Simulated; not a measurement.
# What PBE and CCSD(T) cost for CH6AlLiSi

CH6AlLiSi has 10 atoms, and is taken here as neutral and with spin multiplicity 1. A run at the CCSD(T)/def2-TZVPP level (218 basis functions) needed 63 s, on 2 threads of an Arm Neoverse V2.

Neighbour distances include: Al–Si 2.55 Å, Si–C 1.94 Å, Al–C 1.81 Å, Li–Si 2.36 Å. No bond of normal length joins CH4AlLiSi and H2, which come within 2.01 Å. Single points, run with an electronic-structure code. Settings: def2-TZVPP (218 functions). Hardware for each run: 2 threads of an Arm Neoverse V2.
- PBE-D4: 2.8 s; energy −580.73082 hartree
- r²SCAN-D4: 6.0 s; energy −581.01121 hartree
- B3LYP-D4: 3.4 s; energy −581.16508 hartree
- PBE0-D4: 3.8 s; energy −580.79034 hartree, HOMO–LUMO gap 3.82 eV
- ωB97M-V: 12 s; energy −581.01171 hartree
- CCSD(T) (11 frozen orbitals): 63 s; energy −580.10061 hartree, correlation energy −0.52361 hartree

At the same numerical settings on the same kind of machine, r²SCAN-D4 took about 2.2 times as long as PBE-D4, ωB97M-V about 4.4 times and CCSD(T) about 23 times.

The CCSD(T) run was launched with `dft run in.yaml --threads 2 --pin off --events-out ev --progress --plain --max-ram 4352MiB`.

Each time is the wall time of a single run on a host shared with other jobs, which makes it rough. The program was a development build of December 2026, and later builds may differ in speed. Unless noted, its times include a search for a lower state from other starts. The results hold for the settings shown, and need not be converged.
